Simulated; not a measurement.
# How long does CCSD(T) take for WSi2?

WSi2 has 3 atoms, and is taken here as neutral and with spin multiplicity 1. A run at the CCSD(T)/def2-TZVPD level (129 basis functions) needed 6.0 s, on 4 threads of an Arm Neoverse V1, building on an earlier run. Every run below took under ten seconds.

Neighbour distances: W–Si 2.24 Å, Si–Si 2.50 Å. Single points, computed with an electronic-structure code. Settings: core potential; started from an earlier run. Each run used 4 threads of an Arm Neoverse V1.

| Method | Basis | Energy (hartree) | Correlation energy (hartree) | HOMO–LUMO gap (eV) | Dipole (D) | Wall time | Notes |
| --- | --- | --- | --- | --- | --- | --- | --- |
| PBE-D4 | def2-TZVP (114 functions) | −645.71371 | – | 0.30 | – | 1.0 s | no search from other starts |
| revPBE-D4 | def2-TZVP (114 functions) | −645.92627 | – | 0.42 | – | 1.1 s | no search from other starts |
| r²SCAN-D4 | def2-TZVP (114 functions) | −645.92456 | – | 0.84 | 3.23 | 2.6 s | no search from other starts; also forces |
| CAM-B3LYP-D4 | def2-TZVP (114 functions) | −645.87634 | – | 4.87 | – | 3.1 s | no search from other starts |
| LC-ωPBE | def2-TZVP (114 functions) | −645.70249 | – | 7.29 | – | 2.9 s | no search from other starts |
| PBE0-D4 | def2-TZVP (114 functions) | −645.69242 | – | 2.52 | – | 2.5 s |  |
| PBE-QIDH | def2-TZVP (114 functions) | −645.38872 | – | – | – | 2.7 s | 10 frozen orbitals; no search from other starts |
| MP2 | def2-TZVP (114 functions) | −644.70816 | −0.63250 | – | – | 1.1 s | 10 frozen orbitals; no search from other starts |
| RPA@PBE | def2-TZVP (114 functions) | −644.92443 | −0.89428 | – | – | 3.4 s | 10 frozen orbitals; no search from other starts |
| CCSD(T) | def2-TZVPD (129 functions) | −644.71616 | −0.63990 | – | – | 6.0 s | 10 frozen orbitals; no search from other starts |

No ratio to PBE-D4/def2-TZVP is drawn for the higher levels, because of different settings or a start from an earlier run. The T1 diagnostic reaches 0.049, so coupled cluster is less dependable here than usual.

The CCSD(T)/def2-TZVPD run was launched with `dft run in.yaml --threads 4 --pin off --events-out ev --progress --plain --max-ram 3916MiB`.

Each time is the wall time of a single run on a shared host, where other jobs can slow it. The program was a development build of December 2026, and later builds may differ in speed. Unless noted, its times include a search for a lower state from other starts. The results hold for the settings shown, and need not be converged.
